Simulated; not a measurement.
# Timings for NdCuGa3: PBE and r²SCAN

The system is a crystal of composition NdCuGa3. A run at the r²SCAN+U level (5 atoms, 5×5×6 k mesh) took 7.0 min, on 2 threads of an Intel Xeon 6975P-C (Granite Rapids).

Cell: 5 atoms, space group I4mm, edges of 5.989 Å, angles of 139°, 139° and 59.3°, 18.29 Å³ per atom. Single points with forces and stress, run with an electronic-structure code. Settings: no spin polarisation.

| Method | Basis | k mesh | Gap (eV) | Pressure (GPa) | Largest force (eV/Å) | Wall time | Hardware | Notes |
| --- | --- | --- | --- | --- | --- | --- | --- | --- |
| PBE | PAW, 420 eV | 5×5×7 | none | 1.6 | 1.039 | 2.1 min | 2 threads, Intel Xeon Platinum 8375C (Ice Lake) |  |
| r²SCAN+U | PAW, 500 eV | 5×5×6 | none | 2.2 | 0.765 | 7.0 min | 2 threads, Intel Xeon 6975P-C (Granite Rapids) | U = 4 eV on Cu, 3.3 eV on Nd |

No cost ratio is given, since the runs differ in hardware and settings. The forces show that the atoms are well away from equilibrium.

The r²SCAN+U run was launched with `dft run input.yaml --threads 2 --pin off --max-ram 5120MiB --backend cpu --events-out ev --progress --plain --runs-dir out`.

Times are wall-clock times, each measured once on a host shared with other jobs, which makes it rough. The program was a development build of December 2026, and later builds may differ in speed. The results hold for the settings shown, and need not be converged.
